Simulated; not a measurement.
# The cost of calculations on CH6ClGeN

CH6ClGeN (SMILES [CH3][GeH]([NH2])[Cl]) has 10 atoms, and is taken here as neutral and with spin multiplicity 1. A run at the CCSD(T)/def2-TZVPP level (236 basis functions) needed 3.0 min, on 4 threads of an Arm Neoverse V1.

Neighbour distances include: Ge–Cl 2.19 Å, Ge–N 1.82 Å, Ge–C 1.93 Å, Ge–H 1.53 Å. Single points, computed with an electronic-structure code. Each run used 4 threads of an Arm Neoverse V1.

| Method | Basis | Energy (hartree) | Correlation energy (hartree) | HOMO–LUMO gap (eV) | Dipole (D) | Wall time | Notes |
| --- | --- | --- | --- | --- | --- | --- | --- |
| LDA | def2-TZVPP (236 functions) | −2628.29986 | – | 5.87 | – | 1.4 s |  |
| BLYP-D4 | def2-TZVPP (236 functions) | −2633.81685 | – | 5.84 | – | 2.3 s |  |
| B97M-V | def2-TZVPP (236 functions) | −2633.28568 | – | 6.68 | – | 11 s |  |
| r²SCAN-D4 | def2-TZVPP (236 functions) | −2633.70669 | – | 6.66 | 1.93 | 6.0 s | also forces |
| HSE06-D4 | def2-TZVPP (236 functions) | −2633.26531 | – | 7.58 | – | 3.7 s |  |
| PBE0-D4 | def2-TZVPP (236 functions) | −2633.27849 | – | 8.36 | – | 3.6 s |  |
| ωB97X-V | def2-TZVPP (236 functions) | −2633.51406 | – | 12.77 | – | 8.5 s |  |
| PBE-QIDH | def2-TZVPP (236 functions) | −2632.85356 | – | – | – | 6.0 s | 16 frozen orbitals |
| MP2 | def2-QZVPP (453 functions) | −2632.01947 | −1.15216 | – | – | 26 s | 16 frozen orbitals |
| RPA@PBE | def2-TZVPP (236 functions) | −2632.11084 | −1.36246 | – | – | 5.5 s | 16 frozen orbitals |
| CCSD(T) | def2-TZVPP (236 functions) | −2631.72269 | −0.91475 | – | – | 3.0 min | 16 frozen orbitals |

On like hardware and at like settings, PBE-QIDH/def2-TZVPP took about 4.3 times as long as LDA/def2-TZVPP, RPA@PBE/def2-TZVPP about 3.9 times and CCSD(T)/def2-TZVPP about 130 times. No ratio to LDA/def2-TZVPP is drawn for r²SCAN-D4/def2-TZVPP or MP2/def2-QZVPP, since the runs differ in settings.

The CCSD(T)/def2-TZVPP run was launched with `dft run in.yaml --threads 4 --pin off --events-out ev --progress --plain --max-ram 10444MiB`.

Times are wall-clock times, each measured once on a shared host, where other jobs can slow it. The program was a development build of December 2026, and later builds may differ in speed. Unless noted, its times include a search for a lower state from other starts. The results hold for the settings shown, and need not be converged.
